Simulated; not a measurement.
Timings for AlO2: PBE, CCSDT(Q) and more

AlO2 has 3 atoms, and is taken here as neutral and with spin multiplicity 2. A run at the CCSDT(Q)/cc-pVDZ level (46 basis functions) finished in 1.9 min, on 1 thread of an Arm Neoverse V1. Every run below took under five minutes.

Neighbour distances: Al–O 1.65 Å. Single points, run with an electronic-structure code. Settings: unrestricted.

Method   Basis                   Energy (hartree)  Correlation energy (hartree)  Wall time  Hardware                                            Notes
PBE      cc-pVDZ (46 functions)  −392.53618        –                             5.5 s      1 thread, Arm Neoverse V1
revPBE   cc-pVDZ (46 functions)  −392.72765        –                             4.8 s      1 thread, Arm Neoverse V1
r²SCAN   cc-pVDZ (46 functions)  −392.72137        –                             19 s       1 thread, Arm Neoverse V1
HF       cc-pVDZ (46 functions)  −391.57959        –                             2.6 s      1 thread, Arm Neoverse V1
B3LYP    cc-pVDZ (46 functions)  −392.83297        –                             2.0 s      1 thread, Arm Neoverse V1
PBE0     cc-pVDZ (46 functions)  −392.53230        –                             2.1 s      1 thread, Arm Neoverse V1
ωB97M-V  cc-pVDZ (46 functions)  −392.75078        –                             13 s       1 thread, Arm Neoverse V1
B2PLYP   cc-pVDZ (46 functions)  −392.57171        –                             21 s       1 thread, Arm Neoverse V1                           7 frozen orbitals
RPA@PBE  cc-pVDZ (46 functions)  −392.18657        −0.68205                      8.0 s      1 thread, Arm Neoverse V1                           7 frozen orbitals
RPA@PBE  cc-pVTZ (94 functions)  −392.43490        −0.86180                      3.8 s      1 × NVIDIA H100 + 2 threads, AMD EPYC 7R13 (Zen 3)  7 frozen orbitals

No ratio to PBE/cc-pVDZ is drawn for the higher levels, because of different hardware or settings or searches for a lower state.

Another geometry was used too. Neighbour distances: Al–O 1.59 to 1.66 Å. The geometry need not be a minimum. Single points, run with an electronic-structure code. Settings: cc-pVDZ (46 functions); unrestricted. Each one ran with 1 thread of an Arm Neoverse V1.

Method    Energy (hartree)  Correlation energy (hartree)  Wall time  Notes
PBE       −392.53140        –                             20 s
CCSD(T)   −392.00251        −0.41937                      30 s       7 frozen orbitals
CCSDT(Q)  −392.01143        −0.42829                      1.9 min    7 frozen orbitals

No ratio to PBE is drawn for CCSD(T) or CCSDT(Q), because of searches for a lower state. CCSDT(Q) lies 8.92 millihartree below CCSD(T). The T1 diagnostic reaches 0.085, so coupled cluster is less dependable here than usual.

Another geometry was used too. Neighbour distances: Al–O 1.64 to 1.65 Å. The geometry need not be a minimum. Single points, run with an electronic-structure code. Each run used 1 thread of an Arm Neoverse V1.

Method          Basis                   Energy (hartree)  Correlation energy (hartree)  Wall time  Notes
PBE             cc-pVDZ (46 functions)  −392.53581        –                             10 s       unrestricted
MP2             STO-3G (19 functions)   −386.70435        −0.08400                      0.24 s     no frozen orbitals; unrestricted; no search from other starts
SC-NEVPT2(7,5)  cc-pVDZ (46 functions)  −391.96693        –                             5.5 s      frozen core; restricted open-shell

No ratio to PBE/cc-pVDZ is drawn for MP2/STO-3G or SC-NEVPT2(7,5)/cc-pVDZ, since the runs differ in settings. ⟨S²⟩ of the unrestricted determinant reaches 1.31, against 0.75 for a pure spin state.

The CCSDT(Q)/cc-pVDZ run was launched with:
    dft run in.yaml --threads 1 --pin off --events-out ev --progress --plain --max-ram 2393MiB

Times are wall-clock times, each measured once on a host shared with other jobs, which makes it rough. Other jobs may have used the GPU too. The times of the program are those of a development build of December 2026. Unless noted, its times include a search for a lower state from other starts. Results belong to these settings; their convergence is not shown here.
